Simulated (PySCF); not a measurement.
# C8H8: results and run times by method

C8H8 (SMILES C1=CC=CC=CC=C1) has 16 atoms, and is taken here as neutral and with spin multiplicity 1. An NMR calculation at the PBE0/pcSseg-1 level (176 basis functions) took 18 s in PySCF, on 1 thread of an AMD EPYC 7B13 (Zen 3). Every run below took under a minute.

Neighbour distances: C–C 1.33 to 1.47 Å, C–H 1.08 Å. NMR calculation, computed with PySCF 2.14.0 (with in-house routines). Settings: pcSseg-1 (176 functions); density fitting; continuum solvent, tetrahydrofuran. PBE0 took 18 s on 1 thread of an AMD EPYC 7B13 (Zen 3). Result: mean C shielding 45.2 ppm, mean H shielding 25.39 ppm, HOMO–LUMO gap 5.32 eV.

Another geometry was used too. Neighbour distances: C–C 1.34 to 1.47 Å, C–H 1.10 Å. TDDFT calculation with polarisability, computed with PySCF 2.14.0 (with in-house routines). Settings: def2-SVPD (224 functions); density fitting; continuum solvent, water. CAM-B3LYP (6 singlets) took 18 s on 1 thread of an AMD EPYC 9R45 (Zen 5). Result: lowest singlet excitation 3.71 eV, HOMO–LUMO gap 7.10 eV.

Times are wall-clock times, each measured once on a host shared with other jobs, which makes it rough. Results belong to these settings; their convergence is not shown here.
